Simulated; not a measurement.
# GaSn3NTe3: results and run times by method

The system is a crystal of composition GaSn3NTe3. A run at the r²SCAN level (8 atoms, 6×6×6 k mesh) needed 99 s, on 1 thread of an Intel Xeon Platinum 8175M (Skylake). Every run below took under five minutes.

Cell: 8 atoms, space group R3m, edges of 6.780 Å, angles of 73.5°, 34.94 Å³ per atom. Single points with forces and stress, computed with an electronic-structure code. Settings: a 6×6×6 k mesh; no spin polarisation. Each one ran with 1 thread of an Intel Xeon Platinum 8175M (Skylake).
- PBE (plane waves to 420 eV with PAW): 47 s; no gap, pressure 0.0 GPa, largest force 0.012 eV/Å
- r²SCAN (plane waves to 500 eV with PAW): 99 s; no gap, pressure −1.2 GPa, largest force 0.223 eV/Å

No cost ratio is given, since the runs differ in settings.

The r²SCAN run was launched with `dft run input.yaml --threads 1 --pin off --max-ram 2560MiB --backend cpu --events-out ev --progress --plain --runs-dir out`.

Each time is the wall time of a single run on a shared host, where other jobs can slow it. The program was a development build of December 2026, and later builds may differ in speed. The results hold for the settings shown, and need not be converged.
